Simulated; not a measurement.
# What HF and r²SCAN cost for Si2H2OF

Si2H2OF (SMILES O[Si]=[SiH]F) has 6 atoms, and is taken here as neutral and with spin multiplicity 2. A run at the r²SCAN-D4/def2-SVP level (74 basis functions) needed 5.7 s, on 1 thread of an Intel Xeon at 2.5 GHz (Skylake/Cascade Lake).

Neighbour distances include: Si–Si 2.25 Å, Si–F 1.67 Å, Si–O 1.64 Å, Si–H 1.47 Å. Single points, computed with an electronic-structure code. Settings: unrestricted. Hardware for each run: 1 thread of an Intel Xeon at 2.5 GHz (Skylake/Cascade Lake).
- r²SCAN-D4 (def2-SVP, 74 functions; no search from other starts): 5.7 s; energy −754.78613 hartree
- HF (STO-3G, 30 functions): 1.5 s; energy −744.14152 hartree

No cost ratio is given, since the runs differ in settings.

The r²SCAN-D4/def2-SVP run was launched with `dft run input.yaml --threads 1 --pin off --max-ram 2610MiB --events-out events.jsonl --progress --plain --runs-dir runs`.

Times are wall-clock times, each measured once on a shared host, where other jobs can slow it. The times of the program are those of a development build of December 2026. Unless noted, its times include a search for a lower state from other starts. Results belong to these settings; their convergence is not shown here.
